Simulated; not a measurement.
# Timings for InSiH4SOBr: PBE, B3LYP and more

InSiH4SOBr has 9 atoms, and is taken here with a charge of +1 and with spin multiplicity 2. A run at the B3LYP-D3(BJ)-ATM/def2-mTZVPP level (170 basis functions) finished in 19 s, on 4 threads of an Arm Neoverse V2. Every run below took under five minutes.

Neighbour distances include: In–Br 2.44 Å, In–S 2.36 Å, In–O 1.97 Å, Si–O 1.63 Å. Single points with forces, run with an electronic-structure code. Settings: core potential. Each one ran with 4 threads of an Arm Neoverse V2.
- PBE (def2-TZVP, 227 functions; unrestricted): 39 s; energy −3528.66612 hartree
- B3LYP-D3(BJ)-ATM (def2-mTZVPP, 170 functions; restricted open-shell; no search from other starts): 19 s; energy −3529.57436 hartree
- ωB97X-V (def2-TZVPD, 278 functions; unrestricted): 3.6 min; energy −3529.04454 hartree

No ratio to PBE/def2-TZVP is drawn for B3LYP-D3(BJ)-ATM/def2-mTZVPP or ωB97X-V/def2-TZVPD, since the runs differ in settings.

The B3LYP-D3(BJ)-ATM/def2-mTZVPP run was launched with `dft run in.yaml --threads 4 --pin off --events-out ev --progress --plain --max-ram 10444MiB`.

Times are wall-clock times, each measured once on a host shared with other jobs, which makes it rough. The times of the program are those of a development build of December 2026. Unless noted, its times include a search for a lower state from other starts. Results belong to these settings; their convergence is not shown here.
